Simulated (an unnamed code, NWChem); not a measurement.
How long does CCSD(T) take for C2H6FMgN?

C2H6FMgN (SMILES C[N](C)[Mg][F]) has 11 atoms, and is taken here as neutral and with spin multiplicity 1. A run at the CCSD(T)/def2-TZVPP level (240 basis functions) needed 1.9 min in the unnamed code, on 4 threads of an Intel Xeon Platinum 8488C (Sapphire Rapids).

Neighbour distances: Mg–F 1.75 Å, Mg–N 1.89 Å, C–N 1.44 Å, C–H 1.10 Å. Single points, computed with the unnamed code. Hardware for each run: 4 threads of an Intel Xeon Platinum 8488C (Sapphire Rapids).

Method     Basis                       Energy (hartree)  Correlation energy (hartree)  HOMO–LUMO gap (eV)  Dipole (D)  Wall time  Notes
LDA        def2-TZVPP (240 functions)  −431.86868        –                             2.38                –           1.0 s
revPBE-D4  def2-TZVPP (240 functions)  −434.55781        –                             2.51                –           1.4 s
B97M-V     def2-TZVPP (240 functions)  −434.56697        –                             2.77                –           4.5 s
r²SCAN-D4  def2-TZVPP (240 functions)  −434.51069        –                             3.09                1.68        2.4 s      also forces
HSE06-D4   def2-TZVPP (240 functions)  −434.28013        –                             3.66                –           2.1 s
PBE0-D4    def2-TZVPP (240 functions)  −434.29804        –                             4.42                –           1.8 s
ωB97X-V    def2-TZVPP (240 functions)  −434.54918        –                             8.47                –           4.6 s
PBE-QIDH   def2-TZVPP (240 functions)  −434.23153        –                             –                   –           3.5 s      5 frozen orbitals
MP2        def2-QZVPP (471 functions)  −434.02965        −1.12648                      –                   –           17 s       5 frozen orbitals
RPA@PBE    def2-TZVPP (240 functions)  −434.44259        −1.61180                      –                   –           5.5 s      5 frozen orbitals
CCSD(T)    def2-TZVPP (240 functions)  −433.97001        −1.08861                      –                   –           1.9 min    5 frozen orbitals

At the same numerical settings on the same kind of machine, PBE-QIDH/def2-TZVPP took about 3.5 times as long as LDA/def2-TZVPP, RPA@PBE/def2-TZVPP about 5.5 times and CCSD(T)/def2-TZVPP about 110 times. No ratio to LDA/def2-TZVPP is drawn for r²SCAN-D4/def2-TZVPP or MP2/def2-QZVPP, since the runs differ in settings.

Neighbour distances: Mg–F 1.75 Å, Mg–N 1.89 Å, C–N 1.44 Å, C–H 1.10 Å. Single points with forces, computed with NWChem 7.3.0. Hardware for each run: 1 thread of an Intel Xeon 6975P-C (Granite Rapids).

Method  Basis                     Energy (hartree)  HOMO–LUMO gap (eV)  Dipole (D)
TPSS    STO-3G (35 functions)     −428.96458        5.17                1.07
HF      def2-SVP (104 functions)  −432.53877        9.74                1.85
PBE0    def2-SVP (104 functions)  −433.95056        4.44                1.79

No ratio to TPSS/STO-3G is drawn for PBE0/def2-SVP, since the runs differ in settings.

The CCSD(T)/def2-TZVPP run was launched with:
    dft run in.yaml --threads 4 --pin off --events-out ev --progress --plain --max-ram 10444MiB

Times are wall-clock times, each measured once on a host shared with other jobs, which makes it rough. The times of the unnamed code are those of a development build of December 2026. Unless noted, its times include a search for a lower state from other starts. The results hold for the settings shown, and need not be converged.
